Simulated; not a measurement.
# RuAl4: results and run times by method

RuAl4 has 5 atoms, and is taken here as neutral and with spin multiplicity 3, which need not be its ground state. A run at the B2PLYP/def2-TZVP level (188 basis functions) finished in 16 s, on 4 threads of an Arm Neoverse V1, building on an earlier run. Every run below took under a minute.

Neighbour distances: Ru–Al 2.26 to 2.34 Å. Single points, run with an electronic-structure code. Settings: def2-TZVP (188 functions); unrestricted; no search from other starts; core potential; started from an earlier run. Each one ran with 4 threads of an Arm Neoverse V1.

| Method | Energy (hartree) | Wall time | Notes |
| --- | --- | --- | --- |
| PBE-D4 | −1064.20171 | 5.5 s |  |
| r²SCAN-D4 | −1064.60806 | 16 s |  |
| HSE06-D4 | −1064.18635 | 11 s |  |
| PBE0-D4 | −1064.20827 | 14 s |  |
| B2PLYP | −1064.09317 | 16 s | 20 frozen orbitals |

No ratio to PBE-D4 is drawn for the higher levels, because of a start from an earlier run.

The B2PLYP run was launched with `dft run in.yaml --threads 4 --pin off --events-out ev --progress --plain --max-ram 4787MiB`.

Each time is the wall time of a single run on a host shared with other jobs, which makes it rough. The times of the program are those of a development build of December 2026. The results hold for the settings shown, and need not be converged.
